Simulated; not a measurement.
# C2H7GeLi at 2 levels of theory: results, times and hardware

C2H7GeLi has 11 atoms, and is taken here as neutral and with spin multiplicity 1. A run at the r²SCAN-D4/def2-SVP level (104 basis functions) took 3.6 s, on 2 threads of an Arm Neoverse V1. Every run below took under ten seconds.

Neighbour distances include: Ge–C 2.03 Å, Li–Ge 2.87 Å, C–C 1.53 Å, Li–C 2.26 Å. Single points, computed with an electronic-structure code. Hardware for each run: 2 threads of an Arm Neoverse V1.

| Method | Basis | Energy (hartree) | Wall time | Notes |
| --- | --- | --- | --- | --- |
| r²SCAN-D4 | def2-SVP (104 functions) | −2164.46111 | 3.6 s | no search from other starts |
| HF | STO-3G (40 functions) | −2137.88877 | 0.20 s |  |

No cost ratio is given, since the runs differ in settings.

The r²SCAN-D4/def2-SVP run was launched with `dft run input.yaml --threads 2 --pin off --max-ram 4350MiB --events-out events.jsonl --progress --plain --runs-dir runs`.

Times are wall-clock times, each measured once on a host shared with other jobs, which makes it rough. The times of the program are those of a development build of December 2026. Unless noted, its times include a search for a lower state from other starts. The results hold for the settings shown, and need not be converged.
